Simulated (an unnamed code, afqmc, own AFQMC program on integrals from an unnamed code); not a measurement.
# What PBE cost for LiP

LiP has 2 atoms, and is taken here with a charge of −1 and with spin multiplicity 2.

Neighbour distances: Li–P 2.45 Å. Single points, run with the unnamed code. Settings: unrestricted.

| Method | Basis | Energy (hartree) | Correlation energy (hartree) | Wall time | Hardware | Notes |
| --- | --- | --- | --- | --- | --- | --- |
| PBE | def2-TZVPD (60 functions) | −348.65632 | – | 8.5 s | 1 thread, AMD EPYC 7R13 (Zen 3) |  |
| r²SCAN | def2-TZVPD (60 functions) | −348.80356 | – | 23 s | 1 thread, AMD EPYC 7R13 (Zen 3) |  |
| B3LYP | def2-TZVPD (60 functions) | −348.86302 | – | 11 s | 1 thread, AMD EPYC 7R13 (Zen 3) |  |
| PBE0 | def2-TZVPD (60 functions) | −348.68668 | – | 10 s | 1 thread, AMD EPYC 7R13 (Zen 3) |  |
| ωB97M-V | def2-TZVPD (60 functions) | −348.79435 | – | 12 s | 1 thread, AMD EPYC 7R13 (Zen 3) |  |
| B2PLYP | def2-TZVPD (60 functions) | −348.69150 | – | 8.0 s | 1 thread, AMD EPYC 7R13 (Zen 3) | 6 frozen orbitals |
| CCSD(T) | def2-TZVPPD (70 functions) | −348.32219 | −0.13930 | 19 s | 1 × NVIDIA H100 + 1 thread, AMD EPYC 7R13 (Zen 3) | 6 frozen orbitals |
| CCSD(T) | def2-QZVPPD (111 functions) | −348.34425 | −0.14854 | 33 s | 1 × NVIDIA H100 + 1 thread, AMD EPYC 7R13 (Zen 3) | 6 frozen orbitals |

No ratio to PBE/def2-TZVPD is drawn for the higher levels, because of different hardware or settings or searches for a lower state. The highest filled level lies above zero in at least one run, where the extra charge is then held only by the finite basis. ⟨S²⟩ of the unrestricted determinant reaches 1.77, against 0.75 for a pure spin state.

The geometry is the same as above. Single point, run with afqmc (an in-house AFQMC program). Settings: aug-cc-pVDZ (50 functions); unrestricted; 7 correlated electrons; integrals made beforehand. AFQMC/HF (phaseless, with the HF trial state; statistical error 1.16 millihartree) result: energy −348.29702 hartree.

The AFQMC/HF/aug-cc-pVDZ run was launched with `afqmc ham --method phaseless --trial hf --walkers 120 --populations 1 --least-time 40 --time-step 0.005 --steps-per-block 20 --equilibration-blocks 112 --max-blocks 600 --target-error 0.0009600000000000001 --factor-cut 1e-05 --start spin_pure --seed 2674 --taylor-order 6`.

Times are wall-clock times, each measured once on a host shared with other jobs, which makes it rough. Other jobs may have used the GPU too. The unnamed code was a development build of December 2026, and later builds may differ in speed. Unless noted, its times include a search for a lower state from other starts. The results hold for the settings shown, and need not be converged.
